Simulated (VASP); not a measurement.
# The cost of calculations on LiTiH6O2F6

The system is a crystal of composition LiTiH6O2F6. A run at the r²SCAN level (16 atoms, 5×5×4 k mesh) finished in 16 min in VASP, with 1 MPI rank on an Intel Xeon 6975P-C (Granite Rapids).

Cell: 16 atoms, space group P321, edges of 6.136, 6.136 and 5.615 Å, angles of 90°, 90° and 120°, 11.44 Å³ per atom. Single points with forces, stress, populations and field gradients, computed with VASP 6.6.1. Settings: plane waves to 520 eV with PAW (F, H, Li_sv, O, Ti_sv); a 5×5×4 k mesh; spin-polarised. Each run used 1 MPI rank on an Intel Xeon 6975P-C (Granite Rapids).

| Method | Gap (eV) | Largest force (eV/Å) | Net moment (μB) | Wall time |
| --- | --- | --- | --- | --- |
| PBE | 0.13 | 0.040 | 1.00 | 4.5 min |
| r²SCAN | 0.64 | 0.367 | 1.00 | 16 min |

No ratio is drawn from the two times, because of possibly different loads on the hosts. From PBE to r²SCAN the gap goes from 0.13 to 0.64 eV. The time of r²SCAN includes a first step with PBE, which took 3.6 min.

Each step of the r²SCAN run was launched with `mpirun -np 1 vasp_std > vasp.out`.

Times are wall-clock times, each measured once on a host shared with other jobs, which makes it rough. Gaps are read on the k mesh, which can miss the band edges. Results belong to these settings; their convergence is not shown here.
